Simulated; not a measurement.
The cost of calculations on C2H8ClGaO

C2H8ClGaO (SMILES [CH3][Ga-]([CH3])([OH2+])[Cl]) has 13 atoms, and is taken here as neutral and with spin multiplicity 1. A run at the CCSD(T)/def2-TZVPP level (295 basis functions) finished in 8.6 min, on 4 threads of an Arm Neoverse V2. Every run below took under ten minutes.

Neighbour distances include: Ga–Cl 2.23 Å, Ga–O 2.18 Å, Ga–C 1.96 to 1.97 Å, O–H 0.96 to 0.97 Å. Single points, run with an electronic-structure code. Hardware for each run: 4 threads of an Arm Neoverse V2.

Method     Basis                       Energy (hartree)  Correlation energy (hartree)  HOMO–LUMO gap (eV)  Dipole (D)  Wall time  Notes
LDA        def2-TZVPP (295 functions)  −2535.63957       –                             5.23                –           1.7 s
BLYP-D4    def2-TZVPP (295 functions)  −2541.49353       –                             5.04                –           2.8 s
B97M-V     def2-TZVPP (295 functions)  −2540.96882       –                             5.80                –           14 s
r²SCAN-D4  def2-TZVPP (295 functions)  −2541.35453       –                             6.14                3.54        7.0 s      also forces
HSE06-D4   def2-TZVPP (295 functions)  −2540.88340       –                             6.59                –           5.5 s
LC-ωPBE    def2-TZVPP (295 functions)  −2541.01938       –                             12.21               –           3.6 s
PBE0-D4    def2-TZVPP (295 functions)  −2540.90107       –                             7.36                –           4.8 s
PBE-QIDH   def2-TZVPP (295 functions)  −2540.45894       –                             –                   –           8.0 s      17 frozen orbitals
MP2        def2-QZVPP (570 functions)  −2539.59087       −1.35617                      –                   –           40 s       17 frozen orbitals
RPA@PBE    def2-TZVPP (295 functions)  −2539.78792       −1.68357                      –                   –           8.0 s      17 frozen orbitals
CCSD(T)    def2-TZVPP (295 functions)  −2539.30453       −1.12977                      –                   –           8.6 min    17 frozen orbitals

On like hardware and at like settings, PBE-QIDH/def2-TZVPP took about 4.7 times as long as LDA/def2-TZVPP, RPA@PBE/def2-TZVPP about 4.7 times and CCSD(T)/def2-TZVPP about 300 times. No ratio to LDA/def2-TZVPP is drawn for r²SCAN-D4/def2-TZVPP or MP2/def2-QZVPP, since the runs differ in settings.

The CCSD(T)/def2-TZVPP run was launched with:
    dft run in.yaml --threads 4 --pin off --events-out ev --progress --plain --max-ram 11315MiB

Times are wall-clock times, each measured once on a host shared with other jobs, which makes it rough. The times of the program are those of a development build of December 2026. Unless noted, its times include a search for a lower state from other starts. The results hold for the settings shown, and need not be converged.
